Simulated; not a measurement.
# The cost of calculations on Cs2CaF4

The system is a crystal of composition Cs2CaF4. A relaxation of cell and atoms at the r²SCAN+rVV10 level (7 atoms, 4×4×6 k mesh) needed 5.1 min, on 4 threads of an Intel Xeon Platinum 8259CL (Cascade Lake).

Starting cell: 7 atoms, space group C2/m, edges of 6.726, 6.726 and 4.088 Å, angles of 89.8°, 89.8° and 62.5°, 23.44 Å³ per atom. Relaxation of cell and atoms, computed with an electronic-structure code. Further output: fields on a grid. Settings: plane waves to 500 eV with PAW; a 4×4×6 k mesh; no spin polarisation. r²SCAN+rVV10 took 5.1 min on 4 threads of an Intel Xeon Platinum 8259CL (Cascade Lake). Result: relaxed volume 20.20 Å³/atom, gap 6.20 eV.

Starting cell: 7 atoms, space group C2/m, edges of 6.019, 6.019 and 4.602 Å, angles of 90.9°, 90.9° and 64.2°, 21.44 Å³ per atom. Relaxation of cell and atoms, run with an electronic-structure code. Settings: plane waves to 420 eV with PAW; a 4×4×4 k mesh; no spin polarisation. PBEsol took 40 s on 4 threads of an Intel Xeon Platinum 8259CL (Cascade Lake). Result: relaxed volume 23.44 Å³/atom, gap 5.27 eV.

The r²SCAN+rVV10 run was launched with `dft run input.yaml --threads 4 --pin off --max-ram 4608MiB --backend cpu --events-out ev --progress --plain --runs-dir out`.

Each time is the wall time of a single run on a shared host, where other jobs can slow it. The program was a development build of December 2026, and later builds may differ in speed. Gaps are read on the k mesh, which can miss the band edges. Results belong to these settings; their convergence is not shown here.
